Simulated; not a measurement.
# What PBE and MP2 cost for C4H2O4Ru

C4H2O4Ru has 11 atoms, and is taken here as neutral and with spin multiplicity 3, which need not be its ground state. A run at the MP2/def2-TZVP level (300 basis functions) took 22 s, on 4 threads of an Arm Neoverse V1, building on an earlier run. Every run below took under a minute.

Neighbour distances: Ru–C 1.92 to 2.27 Å, C–O 1.16 to 1.17 Å, Ru–H 1.75 to 1.76 Å. Single points, computed with an electronic-structure code. Settings: def2-TZVP (300 functions); unrestricted; no search from other starts; core potential; started from an earlier run. Each run used 4 threads of an Arm Neoverse V1.
- PBE-D4: 8.5 s; energy −549.21028 hartree
- revPBE-D4: 8.0 s; energy −549.63173 hartree
- r²SCAN-D4: 18 s; energy −549.46769 hartree
- PBE0-D4: 23 s; energy −549.11971 hartree
- MP2 (8 frozen orbitals): 22 s; energy −548.43875 hartree, correlation energy −2.08822 hartree

No ratio to PBE-D4 is drawn for r²SCAN-D4, PBE0-D4 or MP2, because of a start from an earlier run.

The MP2 run was launched with `dft run in.yaml --threads 4 --pin off --events-out ev --progress --plain --max-ram 4787MiB`.

Each time is the wall time of a single run on a host shared with other jobs, which makes it rough. The times of the program are those of a development build of December 2026. The results hold for the settings shown, and need not be converged.
